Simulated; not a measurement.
What PBE and CCSD(T) cost for C2H4AlN

C2H4AlN has 8 atoms, and is taken here as neutral and with spin multiplicity 1. A run at the CCSD(T)/def2-TZVPP level (191 basis functions) finished in 27 s, on 2 threads of an Intel Xeon Platinum 8488C (Sapphire Rapids). Every run below took under a minute.

Neighbour distances include: Al–C 1.91 Å, C–N 1.43 to 1.58 Å, C–C 1.29 Å, Al–H 1.58 Å. Single points, computed with an electronic-structure code. Settings: def2-TZVPP (191 functions). Hardware for each run: 2 threads of an Intel Xeon Platinum 8488C (Sapphire Rapids).

Method     Energy (hartree)  Correlation energy (hartree)  HOMO–LUMO gap (eV)  Wall time  Notes
PBE-D4     −375.42181        –                             –                   1.4 s
r²SCAN-D4  −375.61468        –                             –                   2.4 s
B3LYP-D4   −375.75636        –                             –                   1.8 s
PBE0-D4    −375.44763        –                             4.18                2.0 s
ωB97M-V    −375.64826        –                             –                   5.0 s
CCSD(T)    −375.00258        −0.65360                      –                   27 s       8 frozen orbitals

At the same numerical settings on the same kind of machine, r²SCAN-D4 took about 1.7 times as long as PBE-D4, ωB97M-V about 3.6 times and CCSD(T) about 19 times.

The CCSD(T) run was launched with:
    dft run in.yaml --threads 2 --pin off --events-out ev --progress --plain --max-ram 4352MiB

Each time is the wall time of a single run on a shared host, where other jobs can slow it. The program was a development build of December 2026, and later builds may differ in speed. Unless noted, its times include a search for a lower state from other starts. The results hold for the settings shown, and need not be converged.
